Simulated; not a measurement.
# What PBE and CCSD(T) cost for C3H2S

C3H2S has 6 atoms, and is taken here as neutral and with spin multiplicity 1. A run at the CCSD(T)/def2-TZVPP level (163 basis functions) needed 27 s, on 2 threads of an Arm Neoverse V2.

Neighbour distances: C–S 1.74 to 1.79 Å, C–C 1.29 to 1.48 Å, C–H 1.08 Å. Single points, run with an electronic-structure code. Settings: def2-TZVPP (163 functions). Each one ran with 2 threads of an Arm Neoverse V2.

| Method | Energy (hartree) | Correlation energy (hartree) | HOMO–LUMO gap (eV) | Wall time | Notes |
| --- | --- | --- | --- | --- | --- |
| PBE-D4 | −513.27082 | – | – | 1.6 s |  |
| r²SCAN-D4 | −513.48619 | – | – | 3.4 s |  |
| B3LYP-D4 | −513.61052 | – | – | 2.1 s |  |
| PBE0-D4 | −513.30516 | – | 3.89 | 2.0 s |  |
| ωB97M-V | −513.52182 | – | – | 6.5 s |  |
| CCSD(T) | −512.85395 | −0.67628 | – | 27 s | 8 frozen orbitals |

At the same numerical settings on the same kind of machine, r²SCAN-D4 took about 2.2 times as long as PBE-D4, ωB97M-V about 4.2 times and CCSD(T) about 17 times.

The CCSD(T) run was launched with `dft run in.yaml --threads 2 --pin off --events-out ev --progress --plain --max-ram 4352MiB`.

Each time is the wall time of a single run on a host shared with other jobs, which makes it rough. The program was a development build of December 2026, and later builds may differ in speed. Unless noted, its times include a search for a lower state from other starts. Results belong to these settings; their convergence is not shown here.
